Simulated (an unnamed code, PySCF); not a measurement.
# Timings for C4H12OSi: PBE, CCSD(T) and more

C4H12OSi has 18 atoms, and is taken here as neutral and with spin multiplicity 1. A run at the CCSD(T)/def2-SVP level (148 basis functions) finished in 14 s in the unnamed code, on one NVIDIA H100 GPU and 2 threads of an AMD EPYC 7R13 (Zen 3), building on an earlier run.

Neighbour distances: Si–O 1.68 Å, Si–C 1.87 to 1.88 Å, C–O 1.40 Å, C–H 1.10 to 1.11 Å. Single points, run with the unnamed code. Settings: no search from other starts.

| Method | Basis | Energy (hartree) | Correlation energy (hartree) | HOMO–LUMO gap (eV) | Wall time | Hardware | Notes |
| --- | --- | --- | --- | --- | --- | --- | --- |
| PBE-D4 | def2-TZVP (264 functions) | −524.08529 | – | 6.20 | 3.8 s | 2 threads, AMD EPYC 7R13 (Zen 3) | started from an earlier run |
| revPBE-D4 | def2-TZVP (264 functions) | −524.43910 | – | 6.24 | 3.7 s | 2 threads, AMD EPYC 7R13 (Zen 3) | started from an earlier run |
| r²SCAN-D4 | def2-TZVP (264 functions) | −524.37789 | – | 7.25 | 6.5 s | 2 threads, AMD EPYC 7R13 (Zen 3) | started from an earlier run |
| HF | 6-31G (82 functions) | −522.15806 | – | 16.36 | 0.70 s | 2 threads, AMD EPYC 7R13 (Zen 3) |  |
| B3LYP-D4 | 6-31G (82 functions) | −524.35585 | – | 8.77 | 1.9 s | 2 threads, AMD EPYC 7R13 (Zen 3) |  |
| CAM-B3LYP-D4 | def2-TZVP (264 functions) | −524.43854 | – | 10.64 | 6.5 s | 2 threads, AMD EPYC 7R13 (Zen 3) | started from an earlier run |
| r²SCAN0-D4 | def2-TZVP (264 functions) | −524.35224 | – | 9.17 | 8.5 s | 2 threads, AMD EPYC 7R13 (Zen 3) | started from an earlier run |
| MP2 | def2-TZVP (264 functions) | −523.46925 | −1.04039 | – | 6.5 s | 2 threads, AMD EPYC 7R13 (Zen 3) | 10 frozen orbitals; started from an earlier run |
| RPA@PBE | def2-TZVP (264 functions) | −524.10654 | −1.74204 | – | 10 s | 2 threads, AMD EPYC 7R13 (Zen 3) | 10 frozen orbitals; started from an earlier run |
| CCSD(T) | def2-SVP (148 functions) | −523.02436 | −0.96676 | – | 14 s | 1 × NVIDIA H100 + 2 threads, AMD EPYC 7R13 (Zen 3) | 10 frozen orbitals; started from an earlier run |

No ratio to PBE-D4/def2-TZVP is drawn for the higher levels, because of different hardware or settings or a start from an earlier run.

Another geometry was used too. Neighbour distances: Si–O 1.68 Å, Si–C 1.87 to 1.88 Å, C–O 1.39 Å, C–H 1.10 to 1.11 Å. NMR calculations, computed with PySCF 2.14.0 (with in-house routines). Settings: pcSseg-1 (169 functions); density fitting.

| Method | Mean C shielding (ppm) | Mean H shielding (ppm) | HOMO–LUMO gap (eV) |
| --- | --- | --- | --- |
| PBE | 168.4 | 30.25 | 6.35 |
| ωB97X-D | 172.8 | 30.47 | 12.37 |

Neighbour distances: Si–O 1.68 Å, Si–C 1.87 to 1.88 Å, C–O 1.39 Å, C–H 1.10 to 1.11 Å. Single points, computed with the unnamed code. Settings: def2-TZVPP. Each run used 8 threads of an Intel Xeon Platinum 8488C (Sapphire Rapids).

| Method | Energy (hartree) | Dipole (D) | Wall time | Notes |
| --- | --- | --- | --- | --- |
| PBE-D4 | −524.08952 | 0.94 | 2.0 s | also forces |
| B2PLYP | −524.21624 | – | 4.8 s |  |

No cost ratio is given, since the runs differ in settings.

The CCSD(T)/def2-SVP run was launched with `dft run in.yaml --threads 2 --pin off --events-out ev --progress --plain --max-ram 32768MiB --backend cuda --devices 0, --max-vram 18GiB`.

Each time is the wall time of a single run on a shared host, where other jobs can slow it. Other jobs may have used the GPU too. The times of the unnamed code are those of a development build of December 2026. Unless noted, its times include a search for a lower state from other starts. The results hold for the settings shown, and need not be converged.
